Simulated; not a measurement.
The cost of calculations on Sr8Ti8O23

The system is a supercell of composition Sr8Ti8O23. A run at the HSE06 level (39 atoms, 1×1×1 shifted k mesh) needed 32 s, on one NVIDIA H100 GPU and 2 threads of an AMD EPYC 7R13 (Zen 3). Every run below took under a minute.

Cell: 39 atoms, edges of 7.783 Å, angles of 90°, 12.09 Å³ per atom. Single points with forces, populations and analysis of states, computed with an electronic-structure code. Settings: a 1×1×1 shifted k mesh; no spin polarisation; symmetry off.

Method  Basis        Gap (eV)  Largest force (eV/Å)  Wall time  Hardware                                            Notes
PBE     PAW, 420 eV  0.26      0.242                 23 s       2 threads, AMD EPYC 7R13 (Zen 3)
PBEsol  PAW, 550 eV  0.26      0.008                 33 s       2 threads, AMD EPYC 7R13 (Zen 3)                    also stress
r²SCAN  PAW, 500 eV  0.30      0.357                 46 s       2 threads, AMD EPYC 7R13 (Zen 3)
HSE06   PAW, 420 eV  0.85      0.564                 32 s       1 × NVIDIA H100 + 2 threads, AMD EPYC 7R13 (Zen 3)

No ratio to PBE is drawn for r²SCAN or HSE06, since the runs differ in hardware or settings. From PBE to HSE06 the gap goes from 0.26 to 0.85 eV. At one k point in this cell, the results of HSE06 may be off. A busy host probably lengthened the run of HSE06.

Starting cell: 39 atoms, edges of 7.783 Å, angles of 90°, 12.09 Å³ per atom. Its atoms' positions may differ from those above. Relaxation of the atoms, computed with an electronic-structure code. Further output: populations and analysis of states. Settings: plane waves to 420 eV with PAW; a 1×1×1 shifted k mesh; no spin polarisation; symmetry off. HSE06 took 22 s on one NVIDIA GB200 GPU and 8 threads of an Arm Neoverse V2. Result: gap 1.11 eV.

At one k point in this cell, the results of HSE06 may be off.

The HSE06 (single point) run was launched with:
    dft run in.yaml --threads 2 --pin off --max-ram 30400MiB --runs-dir r --events-out ev --progress --plain --backend cuda --devices 0, --max-vram 18GiB

Times are wall-clock times, each measured once on a host shared with other jobs, which makes it rough. Other jobs may have used the GPU too. The program was a development build of December 2026, and later builds may differ in speed. Gaps lie between the cell's highest filled and lowest empty level on the k mesh. The 1×1×1 mesh is coarse, and a denser one would cost more. Results belong to these settings; their convergence is not shown here.
